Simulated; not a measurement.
The cost of calculations on C4H12MoO4

C4H12MoO4 has 21 atoms, and is taken here as neutral and with spin multiplicity 1. A run at the B2PLYP/def2-TZVP level (360 basis functions) finished in 23 s, on 4 threads of an Arm Neoverse V1, building on an earlier run. Every run below took under a minute.

Neighbour distances: Mo–O 1.85 to 1.89 Å, Mo–C 2.80 Å, C–O 1.40 to 1.42 Å, C–H 1.10 to 1.11 Å. Single points, run with an electronic-structure code. Settings: def2-TZVP (360 functions); no search from other starts; core potential; started from an earlier run. Each one ran with 4 threads of an Arm Neoverse V1.

Method     Energy (hartree)  HOMO–LUMO gap (eV)  Wall time  Notes
PBE-D4     −528.52728        1.24                6.5 s
r²SCAN-D4  −528.80850        1.56                12 s
PBE0-D4    −528.48113        3.60                12 s
ωB97X-V    −528.80778        8.39                31 s
B2PLYP     −528.53661        –                   23 s       8 frozen orbitals

No ratio to PBE-D4 is drawn for the higher levels, because of a start from an earlier run.

The B2PLYP run was launched with:
    dft run in.yaml --threads 4 --pin off --events-out ev --progress --plain --max-ram 6963MiB

Each time is the wall time of a single run on a shared host, where other jobs can slow it. The program was a development build of December 2026, and later builds may differ in speed. The results hold for the settings shown, and need not be converged.
